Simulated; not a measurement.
# How long does r²SCANh take for AlNH5O2F?

AlNH5O2F has 10 atoms, and is taken here as neutral and with spin multiplicity 1. A geometry optimisation at the r²SCANh/def2-SVP level (99 basis functions) finished in 47 s, on 4 threads of an Arm Neoverse V2.

Neighbour distances at the start include: Al–O 1.69 to 1.76 Å, Al–N 1.76 Å, F–H 0.93 Å, O–H 0.96 Å. No bond of normal length joins AlNH4O2 and HF, which come within 2.20 Å. Geometry optimisation, computed with an electronic-structure code. Settings: def2-SVP (99 functions). r²SCANh took 47 s on 4 threads of an Arm Neoverse V2. Result: energy −550.17656 hartree, dipole 2.22 D.

Neighbour distances at the start include: Al–O 1.71 to 1.72 Å, Al–N 1.88 Å, F–H 0.94 Å, O–H 0.97 Å. No bond of normal length joins AlNH4O2 and HF, which come within 2.24 Å. Geometry optimisation, run with an electronic-structure code. Settings: def2-SVP (99 functions). PBE-D4 took 30 s on 2 threads of an Intel Xeon Platinum 8488C (Sapphire Rapids). Result: energy −549.93617 hartree, dipole 3.65 D.

The r²SCANh run was launched with `dft run input.yaml --threads 4 --pin off --max-ram 5120MiB --backend cpu --events-out ev --progress --plain --runs-dir out`.

Each time is the wall time of a single run on a shared host, where other jobs can slow it. The times of the program are those of a development build of December 2026. Unless noted, its times include a search for a lower state from other starts. The results hold for the settings shown, and need not be converged.
